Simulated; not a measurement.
Timings for C12H2: PBE, B2PLYP and more

C12H2 (SMILES C#CC#CC#CC#CC#CC#C) has 14 atoms, and is taken here as neutral and with spin multiplicity 1. A run at the B2PLYP/def2-TZVPP level needed 22 s, on 8 threads of an Intel Xeon at 2.5 GHz (Skylake/Cascade Lake). Every run below took under a minute.

Neighbour distances: C–C 1.21 to 1.35 Å, C–H 1.06 Å. Single points, run with an electronic-structure code. Settings: def2-TZVPP. Hardware for each run: 8 threads of an Intel Xeon at 2.5 GHz (Skylake/Cascade Lake).

Method     Energy (hartree)  Wall time  Notes
LDA        −454.10050        5.4 s
PBE-D4     −457.73779        7.8 s
r²SCAN-D4  −458.02858        10 s
B3LYP-D4   −458.32201        9.9 s
PBE0-D4    −457.72432        9.1 s
ωB97M-V    −458.11384        21 s
B2PLYP     −457.91134        22 s       12 frozen orbitals

With matching settings and hardware, r²SCAN-D4 took about 1.3 times as long as PBE-D4, ωB97M-V about 2.6 times and B2PLYP about 2.9 times.

The B2PLYP run was launched with:
    dft run input.yaml --threads 8 --pin off --max-ram 22528MiB --backend cpu --events-out ev --progress --plain --runs-dir out

Each time is the wall time of a single run on a host shared with other jobs, which makes it rough. The program was a development build of December 2026, and later builds may differ in speed. Unless noted, its times include a search for a lower state from other starts. The results hold for the settings shown, and need not be converged.
